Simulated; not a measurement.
# CH5AlSe2 at 2 levels of theory: results, times and hardware

CH5AlSe2 (SMILES [CH3][AlH2-][Se+]=[Se]) has 9 atoms, and is taken here as neutral and with spin multiplicity 1. A run at the r²SCAN-D4/def2-SVP level (121 basis functions) needed 4.5 s, on 2 threads of an Intel Xeon Platinum 8488C (Sapphire Rapids).

Neighbour distances include: Se–Se 2.17 Å, Al–Se 2.60 Å, Al–C 2.01 Å, Al–H 1.56 Å. Single points, computed with an electronic-structure code. Each one ran with 2 threads of an Intel Xeon Platinum 8488C (Sapphire Rapids).
- r²SCAN-D4 (def2-SVP, 121 functions; no search from other starts): 4.5 s; energy −5085.86514 hartree
- HF (STO-3G, 55 functions): 2.2 s; energy −5026.40575 hartree

No cost ratio is given, since the runs differ in settings.

The r²SCAN-D4/def2-SVP run was launched with `dft run input.yaml --threads 2 --pin off --max-ram 4350MiB --events-out events.jsonl --progress --plain --runs-dir runs`.

Times are wall-clock times, each measured once on a shared host, where other jobs can slow it. The program was a development build of December 2026, and later builds may differ in speed. Unless noted, its times include a search for a lower state from other starts. The results hold for the settings shown, and need not be converged.
